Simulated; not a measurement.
# C2H4MgSi: results and run times by method

C2H4MgSi has 8 atoms, and is taken here as neutral and with spin multiplicity 1. A run at the CCSD(T)/def2-TZVPP level (192 basis functions) finished in 75 s, on 2 threads of an Intel Xeon Platinum 8175M (Skylake).

Neighbour distances include: Si–C 1.82 Å, Mg–C 2.03 Å, C–C 1.22 Å, Si–H 1.49 Å. Single points, run with an electronic-structure code. Settings: def2-TZVPP (192 functions). Each run used 2 threads of an Intel Xeon Platinum 8175M (Skylake).
- PBE-D4: 2.9 s; energy −567.77367 hartree
- r²SCAN-D4: 6.0 s; energy −568.05350 hartree
- B3LYP-D4: 4.3 s; energy −568.21777 hartree
- PBE0-D4: 4.4 s; energy −567.82789 hartree, HOMO–LUMO gap 6.79 eV
- ωB97M-V: 13 s; energy −568.08738 hartree
- CCSD(T) (8 frozen orbitals): 75 s; energy −567.28009 hartree, correlation energy −0.68839 hartree

At the same numerical settings on the same kind of machine, r²SCAN-D4 took about 2.1 times as long as PBE-D4, ωB97M-V about 4.4 times and CCSD(T) about 26 times.

The CCSD(T) run was launched with `dft run in.yaml --threads 2 --pin off --events-out ev --progress --plain --max-ram 4352MiB`.

Times are wall-clock times, each measured once on a host shared with other jobs, which makes it rough. The times of the program are those of a development build of December 2026. Unless noted, its times include a search for a lower state from other starts. Results belong to these settings; their convergence is not shown here.
